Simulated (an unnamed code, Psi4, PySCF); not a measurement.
# Timings for CH2ClF: PBE, CCSD(T) and more

CH2ClF has 5 atoms, and is taken here with a charge of +1 and with spin multiplicity 2. A run at the CCSD(T)/aug-cc-pVDZ level (91 basis functions) needed 27 s in the unnamed code, on 1 thread of an Arm Neoverse V2.

Neighbour distances: C–Cl 1.77 Å, C–F 1.35 Å, C–H 1.09 Å. Single points, run with the unnamed code. Settings: unrestricted.

| Method | Basis | Energy (hartree) | Correlation energy (hartree) | Wall time | Hardware | Notes |
| --- | --- | --- | --- | --- | --- | --- |
| BLYP | aug-cc-pVDZ (91 functions) | −598.92286 | – | 18 s | 1 thread, Arm Neoverse V2 |  |
| PBE | aug-cc-pVDZ (91 functions) | −598.61807 | – | 16 s | 1 thread, Arm Neoverse V2 |  |
| r²SCAN | aug-cc-pVDZ (91 functions) | −598.84789 | – | 33 s | 1 thread, Arm Neoverse V2 |  |
| HF | aug-cc-pVDZ (91 functions) | −597.58311 | – | 5.7 s | 1 thread, Arm Neoverse V2 |  |
| HSE06 | aug-cc-pVDZ (91 functions) | −598.63390 | – | 11 s | 1 thread, Arm Neoverse V2 |  |
| PBE0 | aug-cc-pVDZ (91 functions) | −598.64720 | – | 11 s | 1 thread, Arm Neoverse V2 |  |
| ωB97M-V | aug-cc-pVDZ (91 functions) | −598.86625 | – | 89 s | 1 thread, Arm Neoverse V2 |  |
| PBE-QIDH | aug-cc-pVDZ (91 functions) | −598.49642 | – | 15 s | 1 thread, Arm Neoverse V2 | 7 frozen orbitals |
| MP2 | aug-cc-pVDZ (91 functions) | −598.04576 | −0.46266 | 6.3 s | 1 thread, Arm Neoverse V2 | 7 frozen orbitals |
| RPA@PBE | aug-cc-pVDZ (91 functions) | −598.30284 | −0.78542 | 25 s | 1 thread, Arm Neoverse V2 | 7 frozen orbitals |
| CCSD(T) | aug-cc-pVDZ (91 functions) | −598.09340 | −0.51029 | 27 s | 1 thread, Arm Neoverse V2 | 7 frozen orbitals |
| CCSDT | STO-3G (21 functions) | −590.92064 | −0.11590 | 3.6 s | 1 thread, Arm Neoverse V1 | 7 frozen orbitals |
| CCSDT(Q) | STO-3G (21 functions) | −590.92169 | −0.11695 | 6.9 s | 1 thread, Arm Neoverse V1 | 7 frozen orbitals |
| full CI | STO-3G (21 functions) | −590.92041 | – | 16 s | 1 thread, Arm Neoverse V1 | 7 frozen orbitals |

No ratio to PBE/aug-cc-pVDZ is drawn for the higher levels, because of different hardware or settings or searches for a lower state. MP2/aug-cc-pVDZ gives 91 % of the correlation energy of CCSD(T)/aug-cc-pVDZ. The T1 diagnostic reaches 0.081, so coupled cluster is less dependable here than usual.

Neighbour distances at the start: C–Cl 1.72 Å, C–F 1.30 Å, C–H 1.12 Å. Geometry optimisations, run with the unnamed code. Settings: def2-TZVPP (132 functions); unrestricted. Each run used 2 threads of an Intel Xeon at 2.5 GHz (Skylake/Cascade Lake).

| Method | Energy (hartree) | Correlation energy (hartree) | Wall time | Notes |
| --- | --- | --- | --- | --- |
| PBE-D4 | −598.67776 | – | 41 s |  |
| r²SCAN-D4 | −598.90655 | – | 49 s |  |
| B3LYP-D4 | −599.01607 | – | 45 s |  |
| B2PLYP | −598.77270 | – | 3.4 min | 7 frozen orbitals |
| MP2 | −598.21076 | −0.56770 | 2.4 min | 7 frozen orbitals |

No ratio to PBE-D4 is drawn for the higher levels, because of different settings or possibly different numbers of steps.

Neighbour distances: C–Cl 1.77 Å, C–F 1.35 Å, C–H 1.09 Å. Single points, run with Psi4 1.11. Settings: aug-cc-pVDZ (91 functions); unrestricted. Hardware for each run: 1 thread of an Intel Xeon 6975P-C (Granite Rapids).

| Method | Energy (hartree) | Correlation energy (hartree) | Notes |
| --- | --- | --- | --- |
| SVWN5 | −596.45945 | – | also forces |
| r²SCAN | −598.84785 | – | also forces |
| HF | −597.58311 | – | also forces |
| B3LYP | −598.95477 | – | also forces |
| B2PLYP | −598.68332 | – | 7 frozen orbitals; density fitting for correlation |
| MP2 | −598.04576 | −0.46266 | 7 frozen orbitals |
| MP3 | −598.06962 | −0.48651 | 7 frozen orbitals |
| CCSD(T) | −598.09340 | −0.51029 | 7 frozen orbitals |

MP2 gives 91 % of the correlation energy of CCSD(T).

The geometry is the same as just above. Single points, computed with PySCF 2.14.0. Settings: STO-6G (21 functions); unrestricted. Hardware for each run: 1 thread of an Arm Neoverse V2.

| Method | Energy (hartree) | Correlation energy (hartree) | Notes |
| --- | --- | --- | --- |
| PBE | −596.43836 | – |  |
| r²SCAN | −596.73286 | – |  |
| B3LYP | −596.75761 | – |  |
| B2PLYP | −596.41377 | – | 7 frozen orbitals |
| MP2 | −595.58930 | −0.07996 | 7 frozen orbitals |
| CISD | −595.61252 | −0.10317 | 7 frozen orbitals |
| CCSD(T) | −595.62298 | −0.11363 | 7 frozen orbitals |
| CCSDT | −595.62553 | −0.11619 | 7 frozen orbitals |

CCSDT lies 2.55 millihartree below CCSD(T). The T1 diagnostic reaches 0.075, so coupled cluster is less dependable here than usual.

The CCSD(T)/aug-cc-pVDZ (unnamed code) run was launched with `dft run job.yaml --threads 1 --pin off --max-ram 3480MiB --events-out events.jsonl --progress --plain --runs-dir runs`.

Times are wall-clock times, each measured once on a host shared with other jobs, which makes it rough. The unnamed code was a development build of December 2026, and later builds may differ in speed. Unless noted, its times include a search for a lower state from other starts. Results belong to these settings; their convergence is not shown here.
